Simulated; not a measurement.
# BP2: results and run times by method

BP2 has 3 atoms, and is taken here with a charge of −1 and with spin multiplicity 1. A run at the CCSD(T)/def2-TZVPPD level (133 basis functions) took 7.5 s, on 4 threads of an Arm Neoverse V1, building on an earlier run.

Neighbour distances: B–P 1.75 Å. Single points, run with an electronic-structure code. Each one ran with 4 threads of an Arm Neoverse V1.

| Method | Basis | Energy (hartree) | Correlation energy (hartree) | HOMO–LUMO gap (eV) | Wall time | Notes |
| --- | --- | --- | --- | --- | --- | --- |
| PBE-D4 | def2-TZVPD (123 functions) | −707.20831 | – | – | 3.6 s | no search from other starts; started from an earlier run; also forces |
| B97M-V | def2-TZVPD (123 functions) | −707.39404 | – | – | 11 s | no search from other starts; started from an earlier run |
| r²SCAN-D4 | def2-TZVPD (123 functions) | −707.48171 | – | – | 5.5 s | no search from other starts; started from an earlier run |
| HF | def2-TZVPD (123 functions) | −706.12563 | – | 6.11 | 0.75 s | no search from other starts; started from an earlier run |
| BHLYP-D4 | def2-TZVPD (123 functions) | −707.53018 | – | 2.76 | 3.1 s | no search from other starts; started from an earlier run |
| r²SCAN0-D4 | def2-TZVPD (123 functions) | −707.46243 | – | 1.17 | 3.3 s | no search from other starts; started from an earlier run |
| ωB97X-V | def2-TZVPD (123 functions) | −707.41657 | – | 5.02 | 10 s | no search from other starts; started from an earlier run |
| PBE0-DH | ANO-RCC-VTZP (98 functions) | −708.86792 | – | – | 19 s | 11 frozen orbitals; also forces |
| MP2 | def2-TZVPD (123 functions) | −706.50285 | −0.37722 | – | 2.3 s | 11 frozen orbitals; no search from other starts; started from an earlier run |
| CCSD(T) | def2-TZVPPD (133 functions) | −706.56791 | −0.44223 | – | 7.5 s | 11 frozen orbitals; no search from other starts; started from an earlier run |

No ratio to PBE-D4/def2-TZVPD is drawn for the higher levels, since the runs differ in settings. The highest filled level lies above zero in at least one run, where the extra charge is then held only by the finite basis.

The CCSD(T)/def2-TZVPPD run was launched with `dft run in.yaml --threads 4 --pin off --events-out ev --progress --plain --max-ram 3916MiB`.

Times are wall-clock times, each measured once on a host shared with other jobs, which makes it rough. The program was a development build of December 2026, and later builds may differ in speed. Unless noted, its times include a search for a lower state from other starts. The results hold for the settings shown, and need not be converged.
